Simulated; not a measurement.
# How long does r²SCAN take for LaZrO3?

The system is a crystal of composition LaZrO3. A run at the r²SCAN level (10 atoms, 6×6×6 k mesh) needed 46 s, on 1 thread of an Intel Xeon Platinum 8259CL (Cascade Lake). Every run below took under a minute.

Cell: 10 atoms, space group R-3c, edges of 5.674 Å, angles of 64.5°, 14.19 Å³ per atom. Single points with forces and stress, run with an electronic-structure code. Settings: a 6×6×6 k mesh; no spin polarisation. Each one ran with 1 thread of an Intel Xeon Platinum 8259CL (Cascade Lake).

| Method | Basis | Gap (eV) | Pressure (GPa) | Largest force (eV/Å) | Wall time |
| --- | --- | --- | --- | --- | --- |
| PBE | PAW, 420 eV | none | 0.1 | 0.006 | 23 s |
| r²SCAN | PAW, 500 eV | none | −2.2 | 0.012 | 46 s |

No ratio is drawn from the two times, since the runs differ in settings.

The r²SCAN run was launched with `dft run input.yaml --threads 1 --pin off --max-ram 2560MiB --backend cpu --events-out ev --progress --plain --runs-dir out`.

Each time is the wall time of a single run on a shared host, where other jobs can slow it. The times of the program are those of a development build of December 2026. Results belong to these settings; their convergence is not shown here.
